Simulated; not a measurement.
# How long does r²SCAN take for C9H6N2?

C9H6N2 (SMILES C=c1ccc2cc(C#N)cn12) has 17 atoms, and is taken here as neutral and with spin multiplicity 1. A run at the r²SCAN-D4/def2-SVP level (184 basis functions) finished in 2.7 s, on 8 threads of an Intel Xeon Platinum 8259CL (Cascade Lake). Every run below took under ten seconds.

Neighbour distances: C–N 1.15 to 1.40 Å, C–C 1.33 to 1.46 Å, C–H 1.07 to 1.08 Å. Single points, run with an electronic-structure code. Each run used 8 threads of an Intel Xeon Platinum 8259CL (Cascade Lake).

| Method | Basis | Energy (hartree) | HOMO–LUMO gap (eV) | Wall time | Notes |
| --- | --- | --- | --- | --- | --- |
| r²SCAN-D4 | def2-SVP (184 functions) | −455.42498 | 2.63 | 2.7 s | no search from other starts |
| HF | STO-3G (61 functions) | −447.52510 | – | 0.53 s |  |

No ratio is drawn from the two times, since the runs differ in settings.

The r²SCAN-D4/def2-SVP run was launched with `dft run input.yaml --threads 8 --pin off --max-ram 13920MiB --events-out events.jsonl --progress --plain --runs-dir runs`.

Each time is the wall time of a single run on a host shared with other jobs, which makes it rough. The program was a development build of December 2026, and later builds may differ in speed. Unless noted, its times include a search for a lower state from other starts. Results belong to these settings; their convergence is not shown here.
